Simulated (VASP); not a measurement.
# Timings for La2Ti2O7: PBE and r²SCAN

The system is a periodic cell of composition La2Ti2O7. A run at the r²SCAN level (22 atoms, 4×4×4 k mesh) needed 62 min in VASP, with 1 MPI rank on an Intel Xeon Platinum 8375C (Ice Lake).

Cell: 22 atoms, space group Fd-3m, edges of 7.415 Å, angles of 60°, 13.11 Å³ per atom. Single points with forces, stress and field gradients, computed with VASP 6.6.1. Settings: plane waves to 520 eV with PAW (La, O, Ti_sv); a 4×4×4 k mesh; no spin polarisation.
- PBE: 9.1 min with 1 MPI rank on an Intel Xeon 6975P-C (Granite Rapids); gap 2.80 eV, pressure −0.3 GPa, largest force 0.018 eV/Å
- r²SCAN: 62 min with 1 MPI rank on an Intel Xeon Platinum 8375C (Ice Lake); gap 3.22 eV, pressure −3.1 GPa, largest force 0.101 eV/Å

No ratio is drawn from the two times, since the runs differ in hardware and settings. The gap is 0.42 eV wider with r²SCAN than with PBE. The time of r²SCAN includes a first step with PBE, which took 13 min.

Each step of the r²SCAN run was launched with `mpirun -np 1 vasp_std > vasp.out`.

Each time is the wall time of a single run on a shared host, where other jobs can slow it. Gaps are read on the k mesh, which can miss the band edges. Results belong to these settings; their convergence is not shown here.
